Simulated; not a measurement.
# How long does r²SCAN take for CdZnO2?

The system is a crystal of composition CdZnO2. A run at the r²SCAN level (8 atoms, 10×6×6 k mesh) finished in 64 s, on 1 thread of an Intel Xeon 6975P-C (Granite Rapids).

Cell: 8 atoms, space group Pmc2_1, edges of 3.430, 6.054 and 5.560 Å, angles of 90°, 14.43 Å³ per atom. Single points with forces and stress, computed with an electronic-structure code. Settings: a 10×6×6 k mesh; no spin polarisation. Hardware for each run: 1 thread of an Intel Xeon 6975P-C (Granite Rapids).
- PBE (plane waves to 420 eV with PAW; also bands on a path, DOS, Bader charges, populations and fields on a grid): 2.9 min; gap 0.09 eV, pressure 0.0 GPa, largest force 0.003 eV/Å
- r²SCAN (plane waves to 500 eV with PAW): 64 s; gap 0.46 eV, pressure −4.6 GPa, largest force 0.049 eV/Å

No cost ratio is given, since the runs differ in settings.

The r²SCAN run was launched with `dft run input.yaml --threads 1 --pin off --max-ram 2560MiB --backend cpu --events-out ev --progress --plain --runs-dir out`.

Each time is the wall time of a single run on a host shared with other jobs, which makes it rough. The program was a development build of December 2026, and later builds may differ in speed. Gaps are read on the k mesh, which can miss the band edges. Results belong to these settings; their convergence is not shown here.
